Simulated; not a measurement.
# Au2O: results and run times by method

Au2O has 3 atoms, and is taken here with a charge of −1 and with spin multiplicity 2. A run at the RPA@PBE/def2-TZVPD level (126 basis functions) needed 3.5 s, on 4 threads of an Arm Neoverse V1, building on an earlier run. Every run below took under ten seconds.

Neighbour distances: Au–O 1.97 Å. Single points, run with an electronic-structure code. Settings: def2-TZVPD (126 functions); unrestricted; no search from other starts; core potential; started from an earlier run. Each run used 4 threads of an Arm Neoverse V1.

| Method | Energy (hartree) | Correlation energy (hartree) | Wall time | Notes |
| --- | --- | --- | --- | --- |
| PBE-D4 | −346.76429 | – | 2.1 s | also forces |
| revPBE-D4 | −346.90777 | – | 1.8 s |  |
| B97M-V | −346.68996 | – | 7.5 s |  |
| r²SCAN-D4 | −346.82549 | – | 4.8 s |  |
| BHLYP-D4 | −346.39812 | – | 3.1 s |  |
| CAM-B3LYP-D4 | −346.60735 | – | 4.1 s |  |
| r²SCAN0-D4 | −346.66775 | – | 5.5 s |  |
| RPA@PBE | −345.88010 | −1.54891 | 3.5 s | 1 frozen orbital |

No ratio to PBE-D4 is drawn for the higher levels, since the runs differ in settings. The highest filled level lies above zero in at least one run, where the extra charge is then held only by the finite basis.

The RPA@PBE run was launched with `dft run in.yaml --threads 4 --pin off --events-out ev --progress --plain --max-ram 3916MiB`.

Times are wall-clock times, each measured once on a shared host, where other jobs can slow it. The program was a development build of December 2026, and later builds may differ in speed. Results belong to these settings; their convergence is not shown here.
